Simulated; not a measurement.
NaBSe2 at 3 levels of theory: results, times and hardware

The system is a crystal of composition NaBSe2. A run at the HSE06 level (4 atoms, 6×6×4 k mesh) took 70 s, on 4 threads of an AMD EPYC 9R14 (Zen 4). Every run below took under five minutes.

Cell: 4 atoms, space group C222, edges of 3.480, 3.480 and 6.790 Å, angles of 90°, 90° and 92.3°, 20.54 Å³ per atom. Single points with forces, stress, bands on a path and fields on a grid, run with an electronic-structure code. Settings: no spin polarisation. Hardware for each run: 4 threads of an AMD EPYC 9R14 (Zen 4).

Method  Basis        k mesh  Gap (eV)  Pressure (GPa)  Largest force (eV/Å)  Wall time
PBE     PAW, 420 eV  8×8×4   0.46      1.0             0.020                 2.5 s
r²SCAN  PAW, 500 eV  8×8×4   0.82      0.0             0.002                 5.4 s
HSE06   PAW, 420 eV  6×6×4   1.38      −0.6            0.166                 70 s

No ratio to PBE is drawn for r²SCAN or HSE06, since the runs differ in settings.

The HSE06 run was launched with:
    dft run input.yaml --threads 4 --pin off --max-ram 3686MiB --backend cpu --events-out ev --progress --plain --runs-dir out

Times are wall-clock times, each measured once on a host shared with other jobs, which makes it rough. The times of the program are those of a development build of December 2026. Gaps are read on the k mesh, which can miss the band edges. Results belong to these settings; their convergence is not shown here.
